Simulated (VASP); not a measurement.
# Timings for LuTl2S4Br: PBE, PBE0 and more

The system is a crystal of composition LuTl2S4Br. A run at the PBE0 level (8 atoms, 3×3×1 k mesh) took 20 min in VASP, with 1 MPI rank on an Intel Xeon.

Cell: 8 atoms, space group P4/mmm, edges of 4.250, 4.250 and 10.091 Å, angles of 90°, 22.78 Å³ per atom. Single points with forces and stress, computed with VASP 6.6.1. Settings: plane waves to 520 eV with PAW (Br, Lu, S, Tl_d).

| Method | k mesh | Gap (eV) | Pressure (GPa) | Largest force (eV/Å) | Wall time | Hardware | Notes |
| --- | --- | --- | --- | --- | --- | --- | --- |
| LDA | 4×4×2 | none | 13.8 | 3.188 | 4.3 min | 1 MPI rank, Intel Xeon Platinum 8259CL (Cascade Lake) | spin-polarised; also populations |
| PBE | 4×4×2 | none | 19.6 | 3.622 | 4.1 min | 1 MPI rank, Intel Xeon Platinum 8259CL (Cascade Lake) | no spin polarisation; symmetry off |
| PBE0 | 3×3×1 | 1.11 | 17.7 | 2.961 | 20 min | 1 MPI rank, Intel Xeon | no spin polarisation |

No ratio to PBE is drawn for PBE0, since the runs differ in hardware and settings. The forces show that the atoms are well away from equilibrium. The time of PBE0 includes a first step with PBE, which took 48 s.

Each step of the PBE0 run was launched with `mpirun -np 1 vasp_std > vasp.out`.

Each time is the wall time of a single run on a host shared with other jobs, which makes it rough. Gaps are read on the k mesh, which can miss the band edges. Results belong to these settings; their convergence is not shown here.
